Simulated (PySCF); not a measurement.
# Timings for C6H6Se: CAM-B3LYP and PBE0

C6H6Se (SMILES C=Cc1cc[se]c1) has 13 atoms, and is taken here as neutral and with spin multiplicity 1. A TDDFT calculation at the PBE0/def2-SVPD level (209 basis functions) needed 21 s in PySCF, on 1 thread of an Intel Xeon 6975P-C (Granite Rapids). Every run below took under a minute.

Neighbour distances: C–Se 1.85 to 1.86 Å, C–C 1.33 to 1.45 Å, C–H 1.08 Å. TDDFT calculations with polarisability, computed with PySCF 2.14.0 (with in-house routines). Settings: density fitting.

| Method | Basis | Lowest singlet excitation (eV) | HOMO–LUMO gap (eV) | Wall time | Hardware | Notes |
| --- | --- | --- | --- | --- | --- | --- |
| CAM-B3LYP | def2-SVP (146 functions) | 5.22 | 7.78 | 25 s | 1 thread, Arm Neoverse V1 | 3 singlets and 2 triplets |
| PBE0 | def2-SVPD (209 functions) | 4.93 | 5.46 | 21 s | 1 thread, Intel Xeon 6975P-C (Granite Rapids) | 6 singlets and 2 triplets |

No cost ratio is given, since the runs differ in hardware and settings.

Times are wall-clock times, each measured once on a shared host, where other jobs can slow it. The results hold for the settings shown, and need not be converged.
